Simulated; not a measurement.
# Timings for C3H7ClGeSi: r²SCAN, CCSD(T) and more

C3H7ClGeSi (SMILES CC#[C][GeH]([SiH3])[Cl]) has 13 atoms, and is taken here as neutral and with spin multiplicity 1. A run at the CCSD(T)/def2-SVP level (145 basis functions) finished in 26 s, on 4 threads of an Arm Neoverse V1. Every run below took under a minute.

Neighbour distances include: Ge–Cl 2.20 Å, Ge–Si 2.39 Å, Ge–C 1.90 Å, C–C 1.23 to 1.45 Å. Single points, computed with an electronic-structure code. Each one ran with 4 threads of an Arm Neoverse V1.
- MP2 (def2-TZVPP, 323 functions; 22 frozen orbitals): 8.7 s; energy −2942.58492 hartree, correlation energy −1.04080 hartree
- CCSD(T) (def2-SVP, 145 functions; 22 frozen orbitals): 26 s; energy −2941.82720 hartree, correlation energy −0.93827 hartree

No ratio is drawn from the two times, since the runs differ in settings.

Another geometry was used too. Neighbour distances include: Ge–Cl 2.13 Å, Ge–Si 2.36 Å, Ge–C 1.91 Å, C–C 1.21 to 1.45 Å. Single point, run with an electronic-structure code. Settings: def2-SVP (145 functions); no search from other starts. r²SCAN-D4 took 2.2 s on 4 threads of an Arm Neoverse V1. Result: energy −2944.49252 hartree.

The CCSD(T)/def2-SVP run was launched with `dft run input.yaml --threads 4 --pin off --max-ram 7830MiB --events-out events.jsonl --progress --plain --runs-dir runs`.

Each time is the wall time of a single run on a host shared with other jobs, which makes it rough. The program was a development build of December 2026, and later builds may differ in speed. Unless noted, its times include a search for a lower state from other starts. Results belong to these settings; their convergence is not shown here.
